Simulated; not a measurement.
# Timings for AlSnSiPH2: r²SCAN, CCSD(T) and more

AlSnSiPH2 has 6 atoms, and is taken here as neutral and with spin multiplicity 1. A run at the CCSD(T)/def2-SVP level (90 basis functions) took 11 s, on 1 thread of an Intel Xeon at 2.7 GHz.

Neighbour distances include: Sn–P 2.46 Å, Sn–Si 2.58 Å, Si–P 2.28 Å, Al–P 2.42 Å. Single points, run with an electronic-structure code. Settings: core potential. Each run used 1 thread of an Intel Xeon at 2.7 GHz.
- PBE0 (def2-TZVPD, 203 functions; also forces): 16 s; energy −1088.46886 hartree, HOMO–LUMO gap 3.56 eV, dipole 3.09 D
- MP2 (def2-TZVPP, 204 functions; 19 frozen orbitals): 14 s; energy −1086.78672 hartree, correlation energy −0.65800 hartree
- CCSD(T) (def2-SVP, 90 functions; 19 frozen orbitals): 11 s; energy −1086.24701 hartree, correlation energy −0.42810 hartree

No ratio to PBE0/def2-TZVPD is drawn for MP2/def2-TZVPP or CCSD(T)/def2-SVP, since the runs differ in settings.

Another geometry was used too. Neighbour distances include: Sn–P 2.42 Å, Sn–Si 2.57 Å, Si–P 2.34 Å, Al–P 2.39 Å. Single point, computed with an electronic-structure code. Settings: def2-SVP (90 functions); no search from other starts; core potential. r²SCAN-D4 took 3.3 s on 1 thread of an Intel Xeon at 2.7 GHz. Result: energy −1088.51897 hartree, HOMO–LUMO gap 2.27 eV.

The CCSD(T)/def2-SVP run was launched with `dft run input.yaml --threads 1 --pin off --max-ram 2610MiB --events-out events.jsonl --progress --plain --runs-dir runs`.

Each time is the wall time of a single run on a host shared with other jobs, which makes it rough. The times of the program are those of a development build of December 2026. Unless noted, its times include a search for a lower state from other starts. Results belong to these settings; their convergence is not shown here.
